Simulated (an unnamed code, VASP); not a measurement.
# SeO2 at 2 levels of theory: results, times and hardware

The system is a crystal of composition SeO2. A relaxation of cell and atoms at the r²SCAN+rVV10 level (6 atoms, 8×8×4 k mesh) needed 2.4 min in the unnamed code, on 2 threads of an AMD EPYC 7R13 (Zen 3).

Starting cell: 6 atoms, space group C2/m, edges of 4.140, 4.140 and 8.925 Å, angles of 102.3°, 102.3° and 41.5°, 16.47 Å³ per atom. Relaxation of cell and atoms, computed with the unnamed code. Settings: plane waves to 500 eV with PAW; an 8×8×4 k mesh; no spin polarisation. r²SCAN+rVV10 took 2.4 min on 2 threads of an AMD EPYC 7R13 (Zen 3). Result: relaxed volume 15.07 Å³/atom, gap 1.67 eV.

Another cell: 3 atoms, space group C2/m, edges of 3.153, 3.153 and 7.790 Å, angles of 95.6°, 95.6° and 60°, 22.21 Å³ per atom. Single point with forces, stress and fields on a grid, computed with VASP 6.6.1. Settings: plane waves to 600 eV with PAW (O, Se); a 6×6×2 k mesh; no spin polarisation. PBE result: no gap, pressure −0.1 GPa, largest force 0.028 eV/Å.

A busy host probably lengthened the run of PBE.

The r²SCAN+rVV10 run was launched with `dft run input.yaml --threads 2 --pin off --max-ram 29491MiB --backend cpu --events-out ev --progress --plain --runs-dir out`.

Each time is the wall time of a single run on a host shared with other jobs, which makes it rough. The unnamed code was a development build of December 2026, and later builds may differ in speed. Gaps are read on the k mesh, which can miss the band edges. The results hold for the settings shown, and need not be converged.
